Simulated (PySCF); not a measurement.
# How long does HSE06 take for GaSi2N2H10Cl?

GaSi2N2H10Cl (SMILES [NH3+][GaH-]([Cl])[N]([SiH3])[SiH3]) has 16 atoms, and is taken here as neutral and with spin multiplicity 1. An NMR calculation at the HSE06/pcSseg-1 level (197 basis functions) finished in 61 s in PySCF, on 1 thread of an Arm Neoverse V1.

Neighbour distances include: Ga–Cl 2.08 Å, Ga–N 1.89 to 2.23 Å, Si–N 1.73 Å, Ga–H 1.54 Å. NMR calculations, computed with PySCF 2.14.0 (with in-house routines). Settings: pcSseg-1 (197 functions); density fitting. Each one ran with 1 thread of an Arm Neoverse V1.

| Method | Mean H shielding (ppm) | HOMO–LUMO gap (eV) | Wall time | Notes |
| --- | --- | --- | --- | --- |
| HSE06 | 27.68 | 6.15 | 61 s |  |
| PBE0 | 27.68 | 6.94 | 34 s | also field gradients |

No ratio is drawn from the two times, since the runs differ in settings.

Each time is the wall time of a single run on a shared host, where other jobs can slow it. The results hold for the settings shown, and need not be converged.
